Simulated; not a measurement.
# Timings for C18H18N2S3: PBE, RPA@PBE and more

C18H18N2S3 (SMILES Cc1cc(-c2sc(-c3sc(N(C)C)cc3C)cc2C)sc1C#N) has 41 atoms, and is taken here as neutral and with spin multiplicity 1. A run at the RPA@PBE/def2-SVP level (424 basis functions) needed 14 s, on one NVIDIA H100 GPU and 2 threads of an AMD EPYC 7R13 (Zen 3), building on an earlier run. Every run below took under a minute.

Neighbour distances: C–S 1.75 to 1.76 Å, C–N 1.17 to 1.45 Å, C–C 1.39 to 1.50 Å, C–H 1.09 to 1.11 Å. Single points, computed with an electronic-structure code. Settings: no search from other starts; started from an earlier run. Each one ran with one NVIDIA H100 GPU and 2 threads of an AMD EPYC 7R13 (Zen 3).

| Method | Basis | Energy (hartree) | Correlation energy (hartree) | HOMO–LUMO gap (eV) | Dipole (D) | Wall time | Notes |
| --- | --- | --- | --- | --- | --- | --- | --- |
| PBE-D4 | def2-TZVP (839 functions) | −1999.67848 | – | 1.82 | 11.31 | 16 s | density fitting; also forces |
| r²SCAN-D4 | def2-TZVP (839 functions) | −2000.62859 | – | 1.97 | – | 11 s | density fitting |
| HF | def2-TZVP (839 functions) | −1993.84529 | – | 7.63 | – | 12 s | density fitting |
| PBE0-D4 | def2-TZVP (839 functions) | −1999.82300 | – | 3.13 | 10.95 | 10 s | density fitting; also forces |
| r²SCANh-D4 | def2-TZVP (839 functions) | −2000.57970 | – | 2.46 | – | 14 s | density fitting |
| ωB97X-V | def2-TZVP (839 functions) | −2000.73183 | – | 6.66 | – | 13 s | density fitting |
| MP2 | def2-SVP (424 functions) | −1995.69812 | −3.13702 | – | – | 13 s | 35 frozen orbitals |
| RPA@PBE | def2-SVP (424 functions) | −1997.26206 | −4.88080 | – | – | 14 s | 35 frozen orbitals |

No ratio to PBE-D4/def2-TZVP is drawn for the higher levels, because of different settings or a start from an earlier run.

The RPA@PBE/def2-SVP run was launched with `dft run in.yaml --threads 2 --pin off --events-out ev --progress --plain --max-ram 32768MiB --backend cuda --devices 0, --max-vram 18GiB`.

Times are wall-clock times, each measured once on a host shared with other jobs, which makes it rough. Other jobs may have used the GPU too. The times of the program are those of a development build of December 2026. Results belong to these settings; their convergence is not shown here.
